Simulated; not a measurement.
# CH5LiOSi2: results and run times by method

CH5LiOSi2 has 10 atoms, and is taken here as neutral and with spin multiplicity 1. A run at the CCSD(T)/def2-SVP level (98 basis functions) finished in 4.5 s, on 2 threads of an Arm Neoverse V2. Every run below took under ten seconds.

Neighbour distances include: Si–Si 2.33 Å, Si–O 1.59 Å, Si–C 1.87 Å, Li–Si 2.58 to 2.63 Å. Single points, computed with an electronic-structure code. Each run used 2 threads of an Arm Neoverse V2.
- MP2 (def2-TZVPP, 235 functions; 12 frozen orbitals): 4.5 s; energy −701.76793 hartree, correlation energy −0.69672 hartree
- CCSD(T) (def2-SVP, 98 functions; 12 frozen orbitals): 4.5 s; energy −701.31170 hartree, correlation energy −0.59466 hartree

No ratio is drawn from the two times, since the runs differ in settings.

Another geometry was used too. Neighbour distances include: Si–Si 2.34 Å, Si–O 1.55 Å, Si–C 1.92 Å, Li–Si 2.60 to 2.78 Å. Single point, run with an electronic-structure code. Settings: def2-SVP (98 functions); no search from other starts. r²SCAN-D4 took 1.6 s on 2 threads of an Arm Neoverse V2. Result: energy −702.49347 hartree.

The CCSD(T)/def2-SVP run was launched with `dft run input.yaml --threads 2 --pin off --max-ram 4350MiB --events-out events.jsonl --progress --plain --runs-dir runs`.

Each time is the wall time of a single run on a host shared with other jobs, which makes it rough. The program was a development build of December 2026, and later builds may differ in speed. Unless noted, its times include a search for a lower state from other starts. The results hold for the settings shown, and need not be converged.
